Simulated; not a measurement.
# How long does CCSD(T) take for CH6ClNOSi?

CH6ClNOSi has 11 atoms, and is taken here as neutral and with spin multiplicity 1. A run at the CCSD(T)/def2-TZVPP level (261 basis functions) needed 1.8 min, on 8 threads of an Arm Neoverse V1.

Neighbour distances include: Si–Cl 2.08 Å, Si–O 1.61 Å, Si–N 1.85 Å, Si–C 2.07 Å. The geometry comes from a search for a transition state. Single points, run with an electronic-structure code. Each run used 8 threads of an Arm Neoverse V1.

| Method | Basis | Energy (hartree) | Correlation energy (hartree) | HOMO–LUMO gap (eV) | Wall time | Notes |
| --- | --- | --- | --- | --- | --- | --- |
| LDA | def2-TZVPP (261 functions) | −917.49477 | – | – | 1.0 s |  |
| PBE-D4 | def2-TZVPP (261 functions) | −920.97440 | – | – | 1.6 s |  |
| B97M-V | def2-TZVPP (261 functions) | −921.27575 | – | – | 5.5 s |  |
| r²SCAN-D4 | def2-TZVPP (261 functions) | −921.35947 | – | – | 3.2 s |  |
| HF | STO-3G (39 functions) | −908.59503 | – | – | 0.10 s |  |
| B3LYP-D4 | def2-TZVPP (261 functions) | −921.55204 | – | – | 1.9 s |  |
| PBE0-D4 | def2-TZVPP (261 functions) | −921.04383 | – | 6.22 | 2.5 s |  |
| ωB97M-V | def2-TZVPP (261 functions) | −921.39143 | – | – | 5.5 s |  |
| B2PLYP | def2-TZVPP (261 functions) | −921.11881 | – | – | 3.6 s | 13 frozen orbitals |
| MP2 | def2-QZVPP (491 functions) | −920.26892 | −1.03924 | – | 21 s | 13 frozen orbitals |
| RPA@PBE | def2-TZVPP (261 functions) | −920.68896 | −1.55459 | – | 3.4 s | 13 frozen orbitals |
| CCSD(T) | def2-TZVPP (261 functions) | −920.24423 | −1.04488 | – | 1.8 min | 13 frozen orbitals |

At the same numerical settings on the same kind of machine, B2PLYP/def2-TZVPP took about 2.2 times as long as PBE-D4/def2-TZVPP, RPA@PBE/def2-TZVPP about 2.1 times and CCSD(T)/def2-TZVPP about 67 times. No ratio to PBE-D4/def2-TZVPP is drawn for MP2/def2-QZVPP, since the runs differ in settings.

The CCSD(T)/def2-TZVPP run was launched with `dft run in.yaml --threads 8 --pin off --events-out ev --progress --plain --max-ram 19148MiB`.

Each time is the wall time of a single run on a host shared with other jobs, which makes it rough. The program was a development build of December 2026, and later builds may differ in speed. Unless noted, its times include a search for a lower state from other starts. The results hold for the settings shown, and need not be converged.
